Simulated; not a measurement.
# Timings for BNH2S: HF and r²SCAN

BNH2S (SMILES B=NS) has 5 atoms, and is taken here as neutral and with spin multiplicity 1. A run at the r²SCAN-D4/def2-SVP level (56 basis functions) needed 1.1 s, on 1 thread of an Arm Neoverse V1. Every run below took under ten seconds.

Neighbour distances: N–S 1.65 Å, B–N 1.25 Å, S–H 1.35 Å, B–H 1.14 Å. Single points, run with an electronic-structure code. Each run used 1 thread of an Arm Neoverse V1.

| Method | Basis | Energy (hartree) | Wall time | Notes |
| --- | --- | --- | --- | --- |
| r²SCAN-D4 | def2-SVP (56 functions) | −478.70601 | 1.1 s | no search from other starts |
| HF | STO-3G (21 functions) | −472.42575 | 0.10 s |  |

No cost ratio is given, since the runs differ in settings.

The r²SCAN-D4/def2-SVP run was launched with `dft run input.yaml --threads 1 --pin off --max-ram 2610MiB --events-out events.jsonl --progress --plain --runs-dir runs`.

Times are wall-clock times, each measured once on a host shared with other jobs, which makes it rough. The program was a development build of December 2026, and later builds may differ in speed. Unless noted, its times include a search for a lower state from other starts. Results belong to these settings; their convergence is not shown here.
